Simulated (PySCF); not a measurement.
# What B97-D and PBE0 cost for CH7F3Si3

CH7F3Si3 (SMILES FC(F)(F)[SiH]([SiH3])[SiH3]) has 14 atoms, and is taken here as neutral and with spin multiplicity 1. A TDDFT calculation at the PBE0/def2-SVPD level (217 basis functions) finished in 25 s in PySCF, on 1 thread of an Intel Xeon 6975P-C (Granite Rapids).

Neighbour distances: Si–Si 2.33 Å, Si–C 1.96 Å, C–F 1.35 to 1.36 Å, Si–H 1.46 to 1.48 Å. TDDFT calculations with polarisability, computed with PySCF 2.14.0 (with in-house routines). Settings: def2-SVPD (217 functions); density fitting. Hardware for each run: 1 thread of an Intel Xeon 6975P-C (Granite Rapids).

| Method | Lowest singlet excitation (eV) | HOMO–LUMO gap (eV) | Wall time | Notes |
| --- | --- | --- | --- | --- |
| B97-D | 6.18 | 5.90 | 28 s | 6 singlets; Tamm–Dancoff |
| PBE0 | 6.67 | 7.69 | 25 s | 6 singlets and 2 triplets |

No ratio is drawn from the two times, since the runs differ in settings.

Each time is the wall time of a single run on a host shared with other jobs, which makes it rough. Results belong to these settings; their convergence is not shown here.
